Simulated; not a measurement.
# C3H2Zn: results and run times by method

C3H2Zn has 6 atoms, and is taken here as neutral and with spin multiplicity 3, which need not be its ground state. A run at the r²SCAN-D4/def2-SVP level (83 basis functions) needed 3.9 s, on 2 threads of an Arm Neoverse V2. Every run below took under ten seconds.

Neighbour distances: Zn–C 2.02 to 2.40 Å, C–C 1.37 Å, C–H 1.08 Å. Single points, computed with an electronic-structure code. Settings: unrestricted. Each one ran with 2 threads of an Arm Neoverse V2.
- r²SCAN-D4 (def2-SVP, 83 functions; no search from other starts): 3.9 s; energy −1894.26682 hartree
- HF (STO-3G, 35 functions): 7.8 s; energy −1870.65941 hartree

No ratio is drawn from the two times, since the runs differ in settings. ⟨S²⟩ of the unrestricted determinant reaches 3.34, against 2.00 for a pure spin state.

The r²SCAN-D4/def2-SVP run was launched with `dft run input.yaml --threads 2 --pin off --max-ram 4350MiB --events-out events.jsonl --progress --plain --runs-dir runs`.

Times are wall-clock times, each measured once on a shared host, where other jobs can slow it. The program was a development build of December 2026, and later builds may differ in speed. Unless noted, its times include a search for a lower state from other starts. Results belong to these settings; their convergence is not shown here.
